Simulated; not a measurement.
# How long does r²SCAN take for Ta3Mo?

The system is a crystal of composition Ta3Mo. A relaxation of cell and atoms at the r²SCAN level (4 atoms, 12×12×12 k mesh) finished in 92 s, on 1 thread of an Arm Neoverse V2. Every run below took under five minutes.

Starting cell: 4 atoms, space group Fm-3m, edges of 4.619 Å, angles of 60°, 17.42 Å³ per atom. Relaxation of cell and atoms, run with an electronic-structure code. Settings: plane waves to 500 eV with PAW; a 12×12×12 k mesh; no spin polarisation. r²SCAN took 92 s on 1 thread of an Arm Neoverse V2. Result: relaxed volume 17.31 Å³/atom, no gap.

Starting cell: 8 atoms, space group Fm-3m, edges of 4.629, 4.629 and 6.547 Å, angles of 90°, 17.54 Å³ per atom. Relaxation of cell and atoms, run with an electronic-structure code. Settings: plane waves to 420 eV with PAW; an 8×8×6 k mesh; no spin polarisation. PBE took 2.0 min on 1 thread of an Arm Neoverse V2. Result: relaxed volume 17.52 Å³/atom, no gap.

The r²SCAN run was launched with `dft run input.yaml --threads 1 --pin off --max-ram 2560MiB --backend cpu --events-out ev --progress --plain --runs-dir out`.

Each time is the wall time of a single run on a shared host, where other jobs can slow it. The program was a development build of December 2026, and later builds may differ in speed. Results belong to these settings; their convergence is not shown here.
